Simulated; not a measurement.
# What PBE and PBE0 cost for TcO3Cl

TcO3Cl has 5 atoms, and is taken here with a charge of +1 and with spin multiplicity 2. A run at the PBE0-D4/def2-TZVP level (170 basis functions) finished in 5.5 s, on 4 threads of an Intel Xeon 6975P-C (Granite Rapids), building on an earlier run.

Neighbour distances: Tc–Cl 2.24 Å, Tc–O 1.67 Å. Single points, run with an electronic-structure code. Settings: def2-TZVP (170 functions); unrestricted; no search from other starts; core potential; started from an earlier run. Hardware for each run: 4 threads of an Intel Xeon 6975P-C (Granite Rapids).
- PBE-D4: 4.2 s; energy −766.15146 hartree
- r²SCAN-D4: 7.5 s; energy −766.40593 hartree
- PBE0-D4: 5.5 s; energy −766.05124 hartree

No ratio to PBE-D4 is drawn for r²SCAN-D4 or PBE0-D4, because of a start from an earlier run.

The PBE0-D4 run was launched with `dft run in.yaml --threads 4 --pin off --events-out ev --progress --plain --max-ram 3916MiB`.

Times are wall-clock times, each measured once on a shared host, where other jobs can slow it. The program was a development build of December 2026, and later builds may differ in speed. Results belong to these settings; their convergence is not shown here.
